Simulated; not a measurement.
# Timings for CH9GeNOSi: PBE, CCSD(T) and more

CH9GeNOSi (SMILES C[N]([GeH3])[SiH2]O) has 14 atoms, and is taken here as neutral and with spin multiplicity 1. A run at the CCSD(T)/def2-TZVPP level (309 basis functions) finished in 8.5 s, on one NVIDIA H100 GPU and 2 threads of an AMD EPYC 7R13 (Zen 3).

Neighbour distances include: Ge–N 1.85 Å, Si–O 1.65 Å, Si–N 1.71 Å, C–N 1.46 Å. Single points, run with an electronic-structure code. Each run used one NVIDIA H100 GPU and 2 threads of an AMD EPYC 7R13 (Zen 3).

| Method | Basis | Energy (hartree) | Correlation energy (hartree) | HOMO–LUMO gap (eV) | Dipole (D) | Wall time | Notes |
| --- | --- | --- | --- | --- | --- | --- | --- |
| PBE-D4 | def2-TZVPP (309 functions) | −2539.46797 | – | 5.20 | 1.87 | 4.6 s | also forces |
| r²SCAN-D4 | def2-TZVPP (309 functions) | −2540.01404 | – | 5.84 | 1.91 | 7.0 s | also forces |
| B3LYP-D4 | def2-TZVPP (309 functions) | −2540.23643 | – | 6.87 | 1.91 | 2.8 s | also forces |
| PBE0-D4 | def2-TZVPP (309 functions) | −2539.56734 | – | 7.35 | – | 6.0 s |  |
| ωB97X-V | def2-TZVPP (309 functions) | −2539.85464 | – | 11.66 | – | 5.5 s |  |
| B2PLYP | def2-TZVPP (309 functions) | −2539.52002 | – | – | – | 4.4 s | 17 frozen orbitals |
| MP2 | def2-QZVPP (600 functions) | −2538.27591 | −1.33791 | – | – | 6.5 s | 17 frozen orbitals |
| CCSD(T) | def2-TZVPP (309 functions) | −2537.97953 | −1.10188 | – | – | 8.5 s | 17 frozen orbitals |

No ratio to PBE-D4/def2-TZVPP is drawn for the higher levels, because of different settings or a GPU on a shared host. A busy host probably lengthened the run of PBE0-D4/def2-TZVPP.

The CCSD(T)/def2-TZVPP run was launched with `dft run in.yaml --threads 2 --pin off --events-out ev --progress --plain --max-ram 32768MiB --backend cuda --devices 0, --max-vram 18GiB`.

Each time is the wall time of a single run on a host shared with other jobs, which makes it rough. Other jobs may have used the GPU too. The program was a development build of December 2026, and later builds may differ in speed. Unless noted, its times include a search for a lower state from other starts. The results hold for the settings shown, and need not be converged.
